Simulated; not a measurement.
C2H7NOSn at 2 levels of theory: results, times and hardware

C2H7NOSn (SMILES CNC[O][SnH]) has 12 atoms, and is taken here as neutral and with spin multiplicity 1. A run at the r²SCAN-D4/def2-SVP level (117 basis functions) needed 1.6 s, on 2 threads of an Intel Xeon Platinum 8375C (Ice Lake). Every run below took under ten seconds.

Neighbour distances include: Sn–O 2.03 Å, C–O 1.38 Å, C–N 1.45 Å, Sn–H 1.92 Å. Single points, run with an electronic-structure code. Each one ran with 2 threads of an Intel Xeon Platinum 8375C (Ice Lake).

Method     Basis                     Energy (hartree)  HOMO–LUMO gap (eV)  Wall time  Notes
r²SCAN-D4  def2-SVP (117 functions)  −424.47342        2.35                1.6 s      no search from other starts; core potential
HF         STO-3G (54 functions)     −6169.69359       –                   0.67 s

No cost ratio is given, since the runs differ in settings.

The r²SCAN-D4/def2-SVP run was launched with:
    dft run input.yaml --threads 2 --pin off --max-ram 5220MiB --events-out events.jsonl --progress --plain --runs-dir runs

Times are wall-clock times, each measured once on a shared host, where other jobs can slow it. The program was a development build of December 2026, and later builds may differ in speed. Unless noted, its times include a search for a lower state from other starts. The results hold for the settings shown, and need not be converged.
